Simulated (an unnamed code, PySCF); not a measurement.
# C4H5FOSi: results and run times by method

C4H5FOSi (SMILES O[SiH]1C=CC=C1F) has 12 atoms, and is taken here as neutral and with spin multiplicity 1. An NMR calculation at the PBE0/pcSseg-1 level (151 basis functions) took 21 s in PySCF, on 1 thread of an Arm Neoverse N1.

Neighbour distances include: Si–O 1.66 Å, Si–C 1.87 to 1.90 Å, C–F 1.33 Å, C–C 1.34 to 1.48 Å. NMR calculations, computed with PySCF 2.14.0 (with in-house routines). Settings: pcSseg-1 (151 functions); density fitting. Each run used 1 thread of an Arm Neoverse N1.

| Method | Mean C shielding (ppm) | Mean H shielding (ppm) | HOMO–LUMO gap (eV) | Wall time |
| --- | --- | --- | --- | --- |
| KT2 | 46.8 | 26.55 | 2.89 | 33 s |
| KT3 | 47.9 | 26.76 | 2.94 | 33 s |
| B97-2 | 40.1 | 26.62 | 4.58 | 21 s |
| LC-ωPBE | 36.5 | 26.41 | 9.68 | 39 s |
| PBE0 | 37.3 | 26.43 | 4.86 | 21 s |

With matching settings and hardware, PBE0 took about 0.65 times as long as KT2. A ratio under one can come from fewer iterations or a quieter host.

Another geometry was used too. Neighbour distances include: Si–O 1.62 Å, Si–C 1.89 to 1.91 Å, C–F 1.35 Å, C–C 1.34 to 1.46 Å. Single point, computed with the unnamed code. Settings: def2-SVP (127 functions); no search from other starts. r²SCAN-D4 result: energy −619.44607 hartree, HOMO–LUMO gap 3.11 eV.

The r²SCAN-D4/def2-SVP run was launched with `dft run input.yaml --threads 2 --pin off --max-ram 5220MiB --events-out events.jsonl --progress --plain --runs-dir runs`.

Each time is the wall time of a single run on a host shared with other jobs, which makes it rough. The results hold for the settings shown, and need not be converged.
